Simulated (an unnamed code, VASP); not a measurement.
# How long does r²SCAN take for MgTaRh2?

The system is a crystal of composition MgTaRh2. A relaxation of cell and atoms at the r²SCAN level (4 atoms, 12×12×12 k mesh) took 1.9 min in the unnamed code, on 1 thread of an Arm Neoverse V1.

Starting cell: 4 atoms, space group Fm-3m, edges of 4.449 Å, angles of 60°, 15.56 Å³ per atom. Relaxation of cell and atoms, run with the unnamed code. Settings: plane waves to 500 eV with PAW; a 12×12×12 k mesh; no spin polarisation. r²SCAN took 1.9 min on 1 thread of an Arm Neoverse V1. Result: relaxed volume 15.23 Å³/atom, no gap.

The cell is the same as at the start above. Single point, computed with VASP 6.6.1. Settings: plane waves to 600 eV with PAW (Mg, Rh_pv, Ta_pv); a 6×6×6 k mesh; no spin polarisation. PBE result: no gap, pressure −0.2 GPa.

The r²SCAN run was launched with `dft run input.yaml --threads 1 --pin off --max-ram 2560MiB --backend cpu --events-out ev --progress --plain --runs-dir out`.

Each time is the wall time of a single run on a host shared with other jobs, which makes it rough. The times of the unnamed code are those of a development build of December 2026. Results belong to these settings; their convergence is not shown here.
